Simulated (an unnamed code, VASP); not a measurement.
# Pb32HSe32 at 3 levels of theory: results, times and hardware

The system is a supercell of composition Pb32HSe32 with a charge of +1 per cell. A run at the HSE06 level (65 atoms, 1×1×1 shifted k mesh) needed 55 s in the unnamed code, on one NVIDIA GB200 GPU and 8 threads of an Arm Neoverse V2.

Cell: 65 atoms, edges of 12.200 Å, angles of 90°, 27.94 Å³ per atom. Single points with forces, populations and analysis of states, run with the unnamed code. Settings: a 1×1×1 shifted k mesh; no spin polarisation; symmetry off. Each one ran with one NVIDIA GB200 GPU and 8 threads of an Arm Neoverse V2.
- r²SCAN (plane waves to 500 eV with PAW): 6.1 s; gap 1.59 eV, largest force 0.122 eV/Å
- HSE06 (plane waves to 420 eV with PAW): 55 s; gap 1.91 eV, largest force 0.144 eV/Å

No ratio is drawn from the two times, since the runs differ in settings.

The cell is the same as above. Single points with forces, stress and fields on a grid, computed with VASP 6.6.1. Settings: plane waves to 400 eV with PAW (H, Pb_d, Se); a 1×1×1 shifted k mesh; no spin polarisation; symmetry off.
- PBEsol: largest force 0.054 eV/Å
- HSE06 (PRECFOCK = Fast): largest force 0.144 eV/Å

The HSE06 (unnamed code) run was launched with `dft run in.yaml --threads 8 --pin off --max-ram 118750MiB --runs-dir r --events-out ev --progress --plain --backend cuda --devices 0, --max-vram 170GiB`.

Times are wall-clock times, each measured once on a shared host, where other jobs can slow it. Other jobs may have used the GPU too. The unnamed code was a development build of December 2026, and later builds may differ in speed. Gaps lie between the cell's highest filled and lowest empty level on the k mesh. The results hold for the settings shown, and need not be converged.
